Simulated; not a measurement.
# What r²SCAN and CCSD(T) cost for C5H3ClN2O

C5H3ClN2O (SMILES O=Cc1cncnc1Cl) has 12 atoms, and is taken here as neutral and with spin multiplicity 1. A run at the CCSD(T)/def2-SVP level (145 basis functions) took 3.0 min, on 2 threads of an AMD EPYC (Zen 3). Every run below took under five minutes.

Neighbour distances include: C–Cl 1.74 Å, C–O 1.21 Å, C–N 1.32 to 1.34 Å, C–C 1.41 to 1.49 Å. Single points, run with an electronic-structure code. Each run used 2 threads of an AMD EPYC (Zen 3).

| Method | Basis | Energy (hartree) | Correlation energy (hartree) | Wall time | Notes |
| --- | --- | --- | --- | --- | --- |
| MP2 | def2-TZVPP (332 functions) | −836.05128 | −1.56888 | 58 s | 13 frozen orbitals |
| CCSD(T) | def2-SVP (145 functions) | −835.24639 | −1.35193 | 3.0 min | 13 frozen orbitals |

No cost ratio is given, since the runs differ in settings.

Another geometry was used too. Neighbour distances include: C–Cl 1.71 Å, C–O 1.20 Å, C–N 1.32 Å, C–C 1.40 to 1.47 Å. Single point, run with an electronic-structure code. Settings: def2-SVP (145 functions); no search from other starts. r²SCAN-D4 took 15 s on 2 threads of an AMD EPYC (Zen 3). Result: energy −836.59029 hartree, HOMO–LUMO gap 3.12 eV.

The CCSD(T)/def2-SVP run was launched with `dft run input.yaml --threads 2 --pin off --max-ram 5220MiB --events-out events.jsonl --progress --plain --runs-dir runs`.

Each time is the wall time of a single run on a host shared with other jobs, which makes it rough. The times of the program are those of a development build of December 2026. Unless noted, its times include a search for a lower state from other starts. The results hold for the settings shown, and need not be converged.
